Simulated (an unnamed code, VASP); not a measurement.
# Ba3AsN3: results and run times by method

The system is a crystal of composition Ba3AsN3. A relaxation of cell and atoms at the r²SCAN+rVV10 level (7 atoms, 4×4×4 k mesh) finished in 23 min in VASP, with 1 MPI rank on an AMD EPYC (Zen 5).

Starting cell: 7 atoms, space group Pm-3m, edges of 5.871 Å, angles of 90°, 28.90 Å³ per atom. Relaxation of cell and atoms, run with VASP 6.6.1. Settings: plane waves to 660 eV with PAW (As, Ba_sv, N); a 4×4×4 k mesh; no spin polarisation. r²SCAN+rVV10 took 23 min with 1 MPI rank on an AMD EPYC (Zen 5). Result: relaxed volume 31.01 Å³/atom, no gap.

The time of r²SCAN+rVV10 includes a first relaxation with PBE, which took 3.0 min.

Starting cell: 7 atoms, space group P1, edges of 5.907, 5.916 and 5.971 Å, angles of 90.4°, 89.2° and 89.5°, 29.81 Å³ per atom. Relaxation of cell and atoms, run with the unnamed code. Settings: plane waves to 420 eV with PAW; a 4×4×4 k mesh; no spin polarisation; PBEsol. Result: relaxed volume 26.13 Å³/atom, no gap.

Each step of the r²SCAN+rVV10 run was launched with `mpirun -np 1 vasp_std > vasp.out`.

Each time is the wall time of a single run on a host shared with other jobs, which makes it rough. The results hold for the settings shown, and need not be converged.
